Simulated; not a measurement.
# The cost of calculations on C2H7AlO2

C2H7AlO2 (SMILES CC[O][AlH][OH]) has 12 atoms, and is taken here as neutral and with spin multiplicity 1. A run at the CCSD(T)/def2-SVP level (109 basis functions) took 16 s, on 2 threads of an Intel Xeon at 2.5 GHz (Skylake/Cascade Lake).

Neighbour distances include: Al–O 1.70 Å, C–O 1.39 Å, C–C 1.52 Å, Al–H 1.57 Å. Single points, run with an electronic-structure code. Each one ran with 2 threads of an Intel Xeon at 2.5 GHz (Skylake/Cascade Lake).
- MP2 (def2-TZVPP, 264 functions; 9 frozen orbitals): 13 s; energy −472.57682 hartree, correlation energy −0.90777 hartree
- CCSD(T) (def2-SVP, 109 functions; 9 frozen orbitals): 16 s; energy −472.09006 hartree, correlation energy −0.78540 hartree

No cost ratio is given, since the runs differ in settings.

Another geometry was used too. Neighbour distances include: Al–O 1.64 to 1.65 Å, C–O 1.40 Å, C–C 1.52 Å, Al–H 1.49 Å. Single point, run with an electronic-structure code. Settings: def2-SVP (109 functions); no search from other starts. r²SCAN-D4 took 2.9 s on 2 threads of an Intel Xeon at 2.5 GHz (Skylake/Cascade Lake). Result: energy −472.98231 hartree.

The CCSD(T)/def2-SVP run was launched with `dft run input.yaml --threads 2 --pin off --max-ram 4350MiB --events-out events.jsonl --progress --plain --runs-dir runs`.

Each time is the wall time of a single run on a host shared with other jobs, which makes it rough. The program was a development build of December 2026, and later builds may differ in speed. Unless noted, its times include a search for a lower state from other starts. Results belong to these settings; their convergence is not shown here.
